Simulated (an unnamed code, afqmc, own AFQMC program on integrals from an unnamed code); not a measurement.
How long does CCSD(T) take for CH2Cu?

CH2Cu has 4 atoms, and is taken here as neutral and with spin multiplicity 2. A run at the CCSD(T)/def2-QZVPP level (217 basis functions) finished in 43 s in the unnamed code, on one NVIDIA H100 GPU and 1 thread of an AMD EPYC 7R13 (Zen 3).

Neighbour distances: Cu–C 1.84 Å, C–H 1.09 Å. The geometry need not be a minimum. Single points, run with the unnamed code.

Method          Basis                       Energy (hartree)  Correlation energy (hartree)  Wall time  Hardware                                            Notes
PBE             def2-SVP (55 functions)     −1679.15885       –                             2.4 s      1 thread, AMD EPYC 7R13 (Zen 3)                     unrestricted
B97M-V          def2-SVP (55 functions)     −1679.11914       –                             12 s       1 thread, AMD EPYC 7R13 (Zen 3)                     unrestricted
r²SCAN          def2-SVP (55 functions)     −1679.42501       –                             3.4 s      1 thread, AMD EPYC 7R13 (Zen 3)                     unrestricted
HF              def2-SVP (55 functions)     −1677.61562       –                             4.5 s      1 thread, AMD EPYC 7R13 (Zen 3)                     unrestricted
HSE06           def2-SVP (55 functions)     −1679.16180       –                             2.1 s      1 thread, AMD EPYC 7R13 (Zen 3)                     unrestricted
PBE0            def2-SVP (55 functions)     −1679.16713       –                             1.9 s      1 thread, AMD EPYC 7R13 (Zen 3)                     unrestricted
ωB97M-V         def2-SVP (55 functions)     −1679.34266       –                             7.0 s      1 thread, AMD EPYC 7R13 (Zen 3)                     unrestricted
B2PLYP          def2-SVP (55 functions)     −1679.07570       –                             2.7 s      1 thread, AMD EPYC 7R13 (Zen 3)                     10 frozen orbitals; unrestricted
RPA@PBE         def2-SVP (55 functions)     −1678.19482       −0.62037                      4.2 s      1 thread, AMD EPYC 7R13 (Zen 3)                     10 frozen orbitals; unrestricted
SC-NEVPT2(3,3)  def2-SVP (55 functions)     −1678.05003       –                             6.0 s      1 thread, AMD EPYC 7R13 (Zen 3)                     frozen core; restricted open-shell
CCSD(T)         def2-SVP (55 functions)     −1678.04949       −0.43387                      44 s       1 thread, AMD EPYC 7R13 (Zen 3)                     10 frozen orbitals; unrestricted
CCSD(T)         def2-QZVPP (217 functions)  −1678.61810       −0.68180                      43 s       1 × NVIDIA H100 + 1 thread, AMD EPYC 7R13 (Zen 3)   10 frozen orbitals; unrestricted
CCSDT(Q)        def2-SVP (55 functions)     −1678.04856       −0.43294                      38 s       1 × NVIDIA H100 + 2 threads, AMD EPYC 7R13 (Zen 3)  10 frozen orbitals; unrestricted

No ratio to PBE/def2-SVP is drawn for the higher levels, because of different hardware or settings or searches for a lower state. CCSDT(Q)/def2-SVP lies 0.93 millihartree above CCSD(T)/def2-SVP.

The geometry is the same as above. Single point, computed with afqmc (an in-house AFQMC program). Settings: def2-SVP (55 functions); unrestricted; 17 correlated electrons; integrals made beforehand. AFQMC/HF (phaseless, with the HF trial state; statistical error 1.12 millihartree) result: energy −1678.05807 hartree.

The CCSD(T)/def2-QZVPP run was launched with:
    dft run in.yaml --threads 1 --pin off --events-out ev --progress --plain --max-ram 16896MiB --backend cuda --devices 0, --max-vram 18GiB

Times are wall-clock times, each measured once on a shared host, where other jobs can slow it. Other jobs may have used the GPU too. The times of the unnamed code are those of a development build of December 2026. Unless noted, its times include a search for a lower state from other starts. The results hold for the settings shown, and need not be converged.
